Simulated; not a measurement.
How long does CCSD(T) take for C4H6MgO2?

C4H6MgO2 (SMILES [CH3][Mg-]1[O]C=CC=[O+]1) has 13 atoms, and is taken here as neutral and with spin multiplicity 1. A run at the CCSD(T)/def2-SVP level (132 basis functions) finished in 18 s, on 4 threads of an Intel Xeon Platinum 8259CL (Cascade Lake). Every run below took under a minute.

Neighbour distances include: Mg–O 1.96 Å, Mg–C 2.08 Å, C–O 1.26 Å, C–C 1.39 Å. Single points, computed with an electronic-structure code. Each run used 4 threads of an Intel Xeon Platinum 8259CL (Cascade Lake).

Method     Basis                       Energy (hartree)  Correlation energy (hartree)  HOMO–LUMO gap (eV)  Dipole (D)  Wall time  Notes
LDA        def2-TZVPP (302 functions)  −503.28963        –                             2.60                –           2.3 s
BLYP-D4    def2-TZVPP (302 functions)  −506.69598        –                             2.68                –           3.4 s
B97M-V     def2-TZVPP (302 functions)  −506.67393        –                             3.17                –           12 s
r²SCAN-D4  def2-TZVPP (302 functions)  −506.56769        –                             2.96                3.34        6.5 s      also forces
BHLYP-D4   def2-TZVPP (302 functions)  −506.59533        –                             6.89                –           5.0 s
HSE06-D4   def2-TZVPP (302 functions)  −506.28284        –                             3.98                –           5.0 s
PBE0-D4    def2-TZVPP (302 functions)  −506.30457        –                             4.77                –           4.6 s
B2PLYP     def2-TZVPP (302 functions)  −506.45458        –                             –                   –           8.5 s      7 frozen orbitals
MP2        def2-TZVPP (302 functions)  −505.80264        −1.31050                      –                   –           6.0 s      7 frozen orbitals
RPA@PBE    def2-TZVPP (302 functions)  −506.48419        −2.06844                      –                   –           11 s       7 frozen orbitals
CCSD(T)    def2-SVP (132 functions)    −505.07742        −1.00795                      –                   –           18 s       7 frozen orbitals

With matching settings and hardware, B2PLYP/def2-TZVPP took about 3.7 times as long as LDA/def2-TZVPP, MP2/def2-TZVPP about 2.6 times and RPA@PBE/def2-TZVPP about 4.6 times. No ratio to LDA/def2-TZVPP is drawn for r²SCAN-D4/def2-TZVPP or CCSD(T)/def2-SVP, since the runs differ in settings.

The CCSD(T)/def2-SVP run was launched with:
    dft run in.yaml --threads 4 --pin off --events-out ev --progress --plain --max-ram 11315MiB

Times are wall-clock times, each measured once on a host shared with other jobs, which makes it rough. The times of the program are those of a development build of December 2026. Unless noted, its times include a search for a lower state from other starts. The results hold for the settings shown, and need not be converged.
